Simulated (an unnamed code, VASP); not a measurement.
# Timings for TiPtGe: PBE and r²SCAN

The system is a crystal of composition TiPtGe. A relaxation of cell and atoms at the r²SCAN level (3 atoms, 8×8×8 k mesh) needed 4.5 min in VASP, with 1 MPI rank on an Intel Xeon Platinum 8488C (Sapphire Rapids).

Starting cell: 3 atoms, space group F-43m, edges of 4.236 Å, angles of 60°, 17.91 Å³ per atom. Relaxation of cell and atoms, run with VASP 6.6.1. Settings: plane waves to 550 eV with PAW (Ge_d, Pt, Ti_sv); an 8×8×8 k mesh; no spin polarisation. r²SCAN took 4.5 min with 1 MPI rank on an Intel Xeon Platinum 8488C (Sapphire Rapids). Result: relaxed volume 17.56 Å³/atom, gap 1.10 eV.

The time of r²SCAN includes a first relaxation with PBE, which took 53 s.

Starting cell: 3 atoms, space group F-43m, edges of 4.206 Å, angles of 60°, 17.54 Å³ per atom. Relaxation of cell and atoms, run with the unnamed code. Settings: plane waves to 420 eV with PAW; a 6×6×6 k mesh; no spin polarisation. PBE result: relaxed volume 17.91 Å³/atom, gap 0.87 eV.

Each step of the r²SCAN run was launched with `mpirun -np 1 vasp_std > vasp.out`.

Each time is the wall time of a single run on a host shared with other jobs, which makes it rough. Gaps are read on the k mesh, which can miss the band edges. Results belong to these settings; their convergence is not shown here.
